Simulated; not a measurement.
# C2H5Al: results and run times by method

C2H5Al has 8 atoms, and is taken here as neutral and with spin multiplicity 1. A run at the CCSD(T)/def2-TZVPP level (174 basis functions) needed 12 s, on 2 threads of an AMD EPYC 7R13 (Zen 3). Every run below took under a minute.

Neighbour distances: Al–C 2.45 Å, C–C 1.20 Å, Al–H 1.59 to 1.60 Å, C–H 1.07 Å. Single points, computed with an electronic-structure code. Each run used 2 threads of an AMD EPYC 7R13 (Zen 3).

| Method | Basis | Energy (hartree) | Correlation energy (hartree) | HOMO–LUMO gap (eV) | Wall time | Notes |
| --- | --- | --- | --- | --- | --- | --- |
| LDA | def2-TZVPP (174 functions) | −319.74894 | – | – | 0.65 s |  |
| PBE-D4 | def2-TZVPP (174 functions) | −321.32536 | – | – | 1.1 s |  |
| B97M-V | def2-TZVPP (174 functions) | −321.52840 | – | – | 4.1 s |  |
| r²SCAN-D4 | def2-TZVPP (174 functions) | −321.49592 | – | – | 2.2 s |  |
| HF | STO-3G (24 functions) | −316.57464 | – | – | 0.10 s |  |
| B3LYP-D4 | def2-TZVPP (174 functions) | −321.61747 | – | – | 1.5 s |  |
| PBE0-D4 | def2-TZVPP (174 functions) | −321.35795 | – | 7.00 | 1.6 s |  |
| ωB97M-V | def2-TZVPP (174 functions) | −321.51360 | – | – | 4.1 s |  |
| PBE-QIDH | def2-TZVPP (174 functions) | −321.25426 | – | – | 2.4 s | 7 frozen orbitals |
| MP2 | def2-QZVPP (334 functions) | −320.94932 | −0.43738 | – | 8.0 s | 7 frozen orbitals |
| RPA@PBE | def2-TZVPP (174 functions) | −321.19827 | −0.73191 | – | 2.2 s | 7 frozen orbitals |
| CCSD(T) | def2-TZVPP (174 functions) | −320.96490 | −0.46389 | – | 12 s | 7 frozen orbitals |

With matching settings and hardware, PBE-QIDH/def2-TZVPP took about 2.2 times as long as PBE-D4/def2-TZVPP, RPA@PBE/def2-TZVPP about 2.0 times and CCSD(T)/def2-TZVPP about 11 times. No ratio to PBE-D4/def2-TZVPP is drawn for MP2/def2-QZVPP, since the runs differ in settings.

The CCSD(T)/def2-TZVPP run was launched with `dft run in.yaml --threads 2 --pin off --events-out ev --progress --plain --max-ram 4352MiB`.

Each time is the wall time of a single run on a host shared with other jobs, which makes it rough. The program was a development build of December 2026, and later builds may differ in speed. Unless noted, its times include a search for a lower state from other starts. The results hold for the settings shown, and need not be converged.
